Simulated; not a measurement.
# CdIn3: results and run times by method

The system is a crystal of composition CdIn3. A relaxation of cell and atoms at the r²SCAN level (4 atoms, 10×10×10 k mesh) took 71 s, on 1 thread of an Arm Neoverse V2. Every run below took under five minutes.

Starting cell: 4 atoms, space group Pm-3m, edges of 4.665 Å, angles of 90°, 25.38 Å³ per atom. Relaxations of cell and atoms, run with an electronic-structure code. Settings: a 10×10×10 k mesh; no spin polarisation.

| Method | Basis | Relaxed volume (Å³/atom) | Gap (eV) | Wall time | Hardware |
| --- | --- | --- | --- | --- | --- |
| PBE | PAW, 420 eV | 26.42 | none | 37 s | 1 thread, Arm Neoverse V1 |
| r²SCAN | PAW, 500 eV | 25.15 | none | 71 s | 1 thread, Arm Neoverse V2 |

No cost ratio is given, since the runs differ in hardware and settings.

The r²SCAN run was launched with `dft run input.yaml --threads 1 --pin off --max-ram 2560MiB --backend cpu --events-out ev --progress --plain --runs-dir out`.

Each time is the wall time of a single run on a shared host, where other jobs can slow it. The program was a development build of December 2026, and later builds may differ in speed. Results belong to these settings; their convergence is not shown here.
